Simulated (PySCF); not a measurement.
# How long does PBE0 take for C6H12AlP?

C6H12AlP (SMILES C#C[P+](C)([AlH3-])C1CC1) has 20 atoms, and is taken here as neutral and with spin multiplicity 1. An NMR calculation at the PBE0/pcSseg-1 level (210 basis functions) took 35 s in PySCF, on 1 thread of an Arm Neoverse V2. Every run below took under a minute.

Neighbour distances include: Al–P 2.48 Å, C–P 1.76 to 1.83 Å, C–C 1.21 to 1.51 Å, Al–H 1.60 to 1.61 Å. NMR calculations, run with PySCF 2.14.0 (with in-house routines). Settings: pcSseg-1 (210 functions); density fitting. Each one ran with 1 thread of an Arm Neoverse V2.

| Method | Mean C shielding (ppm) | Mean H shielding (ppm) | HOMO–LUMO gap (eV) | Wall time | Notes |
| --- | --- | --- | --- | --- | --- |
| KT2 | 148.7 | 29.18 | 4.76 | 48 s |  |
| PBE0 | 147.8 | 29.27 | 7.28 | 35 s | continuum solvent, water |

No ratio is drawn from the two times, since the runs differ in settings.

Times are wall-clock times, each measured once on a host shared with other jobs, which makes it rough. The results hold for the settings shown, and need not be converged.
